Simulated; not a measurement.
# What PBE and PBE0 cost for SnCl3

SnCl3 has 4 atoms, and is taken here with a charge of −1 and with spin multiplicity 3, which need not be its ground state. A run at the PBE0-D4/def2-TZVPD level (194 basis functions) finished in 24 s, on 4 threads of an Arm Neoverse V2. Every run below took under a minute.

Neighbour distances: Sn–Cl 2.54 Å. Single points, run with an electronic-structure code. Settings: def2-TZVPD (194 functions); unrestricted; no search from other starts; core potential. Each one ran with 4 threads of an Arm Neoverse V2.

| Method | Energy (hartree) | Wall time | Notes |
| --- | --- | --- | --- |
| PBE-D4 | −1594.51365 | 9.0 s | started from an earlier run |
| r²SCAN-D4 | −1595.05749 | 17 s | started from an earlier run |
| PBE0-D4 | −1594.61916 | 24 s |  |

No ratio to PBE-D4 is drawn for r²SCAN-D4 or PBE0-D4, because of different settings or a start from an earlier run. The highest filled level lies above zero in at least one run, where the extra charge is then held only by the finite basis.

The PBE0-D4 run was launched with `dft run in.yaml --threads 4 --pin off --events-out ev --progress --plain --max-ram 3916MiB`.

Each time is the wall time of a single run on a shared host, where other jobs can slow it. The times of the program are those of a development build of December 2026. Results belong to these settings; their convergence is not shown here.
